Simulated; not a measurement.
# CH2Ge at 13 levels of theory: results, times and hardware

CH2Ge has 4 atoms, and is taken here with a charge of +1 and with spin multiplicity 2. A run at the CCSDT(Q)/cc-pVDZ level (51 basis functions) needed 18 s, on 1 thread of an Intel Xeon Platinum 8488C (Sapphire Rapids). Every run below took under a minute.

Neighbour distances: Ge–C 1.83 Å, Ge–H 1.53 Å. Single points, computed with an electronic-structure code.

| Method | Basis | Energy (hartree) | Correlation energy (hartree) | Wall time | Hardware | Notes |
| --- | --- | --- | --- | --- | --- | --- |
| PBE | cc-pVDZ (51 functions) | −2115.35619 | – | 10 s | 1 thread, Intel Xeon Platinum 8488C (Sapphire Rapids) | unrestricted |
| revPBE | cc-pVDZ (51 functions) | −2115.56485 | – | 7.5 s | 1 thread, Intel Xeon Platinum 8488C (Sapphire Rapids) | unrestricted |
| r²SCAN | cc-pVDZ (51 functions) | −2115.69278 | – | 20 s | 1 thread, Intel Xeon Platinum 8488C (Sapphire Rapids) | unrestricted |
| HF | cc-pVDZ (51 functions) | −2113.89016 | – | 3.6 s | 1 thread, Intel Xeon Platinum 8488C (Sapphire Rapids) | unrestricted |
| B3LYP | cc-pVDZ (51 functions) | −2115.77613 | – | 4.4 s | 1 thread, Intel Xeon Platinum 8488C (Sapphire Rapids) | unrestricted |
| PBE0 | cc-pVDZ (51 functions) | −2115.41536 | – | 6.5 s | 1 thread, Intel Xeon Platinum 8488C (Sapphire Rapids) | unrestricted |
| ωB97M-V | cc-pVDZ (51 functions) | −2115.59056 | – | 8.5 s | 1 thread, Intel Xeon Platinum 8488C (Sapphire Rapids) | unrestricted |
| B2PLYP | cc-pVDZ (51 functions) | −2115.26585 | – | 9.5 s | 1 thread, Intel Xeon Platinum 8488C (Sapphire Rapids) | 15 frozen orbitals; unrestricted |
| MP2 | cc-pVDZ (51 functions) | −2114.02160 | −0.13143 | 7.5 s | 1 thread, Intel Xeon Platinum 8488C (Sapphire Rapids) | 15 frozen orbitals; unrestricted |
| RPA@PBE | cc-pVDZ (51 functions) | −2114.16806 | −0.31882 | 11 s | 1 thread, Intel Xeon Platinum 8488C (Sapphire Rapids) | 15 frozen orbitals; unrestricted |
| FIC-NEVPT4(SD)(9,6) | STO-3G (25 functions) | −2089.97861 | – | 1.4 s | 1 thread, Intel Xeon Platinum 8488C (Sapphire Rapids) | frozen core; restricted open-shell |
| CCSD(T) | cc-pVDZ (51 functions) | −2114.06968 | −0.17952 | 14 s | 1 thread, Intel Xeon Platinum 8488C (Sapphire Rapids) | 15 frozen orbitals; unrestricted |
| CCSD(T) | def2-TZVPP (107 functions) | −2114.14677 | −0.23255 | 12 s | 1 × NVIDIA H100 + 2 threads, AMD EPYC 7R13 (Zen 3) | 15 frozen orbitals; restricted open-shell |
| CCSDT(Q) | cc-pVDZ (51 functions) | −2114.07134 | −0.19914 | 18 s | 1 thread, Intel Xeon Platinum 8488C (Sapphire Rapids) | 15 frozen orbitals; restricted open-shell |

No ratio to PBE/cc-pVDZ is drawn for the higher levels, because of different hardware or settings or searches for a lower state. ⟨S²⟩ of the unrestricted determinant reaches 1.43, against 0.75 for a pure spin state. MP2/cc-pVDZ gives 73 % of the correlation energy of CCSD(T)/cc-pVDZ. The T1 diagnostic reaches 0.046, so coupled cluster is less dependable here than usual.

The CCSDT(Q)/cc-pVDZ run was launched with `dft run in.yaml --threads 1 --pin off --events-out ev --progress --plain --max-ram 2393MiB`.

Each time is the wall time of a single run on a host shared with other jobs, which makes it rough. Other jobs may have used the GPU too. The times of the program are those of a development build of December 2026. Unless noted, its times include a search for a lower state from other starts. Results belong to these settings; their convergence is not shown here.
